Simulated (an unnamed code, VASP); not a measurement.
# How long does r²SCAN take for CdSnAs2?

The system is a crystal of composition CdSnAs2. A relaxation of cell and atoms at the r²SCAN+rVV10 level (4 atoms, 8×8×8 k mesh) took 76 s in the unnamed code, on 2 threads of an Arm Neoverse V2.

Starting cell: 4 atoms, space group R-3m, edges of 7.023 Å, angles of 32.6°, 22.31 Å³ per atom. Relaxation of cell and atoms, computed with the unnamed code. Settings: plane waves to 500 eV with PAW; an 8×8×8 k mesh; no spin polarisation. r²SCAN+rVV10 took 76 s on 2 threads of an Arm Neoverse V2. Result: relaxed volume 22.47 Å³/atom, no gap.

Starting cell: 4 atoms, space group R-3m, edges of 8.366 Å, angles of 28°, 28.43 Å³ per atom. Relaxation of cell and atoms, run with VASP 6.6.1. Settings: plane waves to 500 eV with PAW (As, Cd, Sn_d); a 6×6×6 k mesh; no spin polarisation; PBEsol. Result: relaxed volume 27.30 Å³/atom, no gap.

The r²SCAN+rVV10 run was launched with `dft run input.yaml --threads 2 --pin off --max-ram 2211MiB --backend cpu --events-out ev --progress --plain --runs-dir out`.

Each time is the wall time of a single run on a host shared with other jobs, which makes it rough. The times of the unnamed code are those of a development build of December 2026. The results hold for the settings shown, and need not be converged.
